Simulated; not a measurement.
# PN2H5S at 2 levels of theory: results, times and hardware

PN2H5S (SMILES N[PH](N)=S) has 9 atoms, and is taken here as neutral and with spin multiplicity 3, which need not be its ground state. A run at the PBE0/def2-TZVPD level (208 basis functions) finished in 87 s, on 1 thread of an Arm Neoverse V1. Every run below took under five minutes.

Neighbour distances: P–S 1.94 Å, P–N 1.67 to 1.70 Å, P–H 1.42 Å, N–H 1.01 to 1.02 Å. Single point, run with an electronic-structure code. Settings: def2-TZVPD (208 functions); unrestricted. PBE0 took 87 s on 1 thread of an Arm Neoverse V1. Result: energy −851.60117 hartree.

Another geometry was used too. Neighbour distances: P–S 1.95 Å, P–N 1.68 Å, P–H 1.39 Å, N–H 1.01 to 1.02 Å. Single point, computed with an electronic-structure code. Settings: def2-SVP (89 functions); unrestricted; no search from other starts. r²SCAN-D4 took 12 s on 1 thread of an Arm Neoverse V1. Result: energy −851.46013 hartree.

The PBE0/def2-TZVPD run was launched with `dft run input.yaml --threads 1 --pin off --max-ram 2610MiB --events-out events.jsonl --progress --plain --runs-dir runs`.

Times are wall-clock times, each measured once on a host shared with other jobs, which makes it rough. The times of the program are those of a development build of December 2026. Unless noted, its times include a search for a lower state from other starts. The results hold for the settings shown, and need not be converged.
